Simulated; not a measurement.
# What HF and r²SCAN cost for GaSiNH3Se

GaSiNH3Se has 7 atoms, and is taken here with a charge of +1 and with spin multiplicity 1. A run at the r²SCAN-D4/def2-SVP level (111 basis functions) finished in 1.2 s, on 2 threads of an Intel Xeon Gold 6455B (Sapphire Rapids).

Neighbour distances: Si–Se 2.08 Å, Ga–N 2.30 Å, Si–N 1.65 Å, N–H 1.02 Å. No bond of normal length joins GaSiNHSe, H and H, which come within 0.81 Å. Single points, run with an electronic-structure code. Each run used 2 threads of an Intel Xeon Gold 6455B (Sapphire Rapids).
- r²SCAN-D4 (def2-SVP, 111 functions; no search from other starts): 1.2 s; energy −4671.45577 hartree, HOMO–LUMO gap 3.46 eV
- HF (STO-3G, 53 functions): 1.4 s; energy −4615.22973 hartree

No ratio is drawn from the two times, since the runs differ in settings.

The r²SCAN-D4/def2-SVP run was launched with `dft run input.yaml --threads 2 --pin off --max-ram 4350MiB --events-out events.jsonl --progress --plain --runs-dir runs`.

Each time is the wall time of a single run on a shared host, where other jobs can slow it. The times of the program are those of a development build of December 2026. Unless noted, its times include a search for a lower state from other starts. Results belong to these settings; their convergence is not shown here.
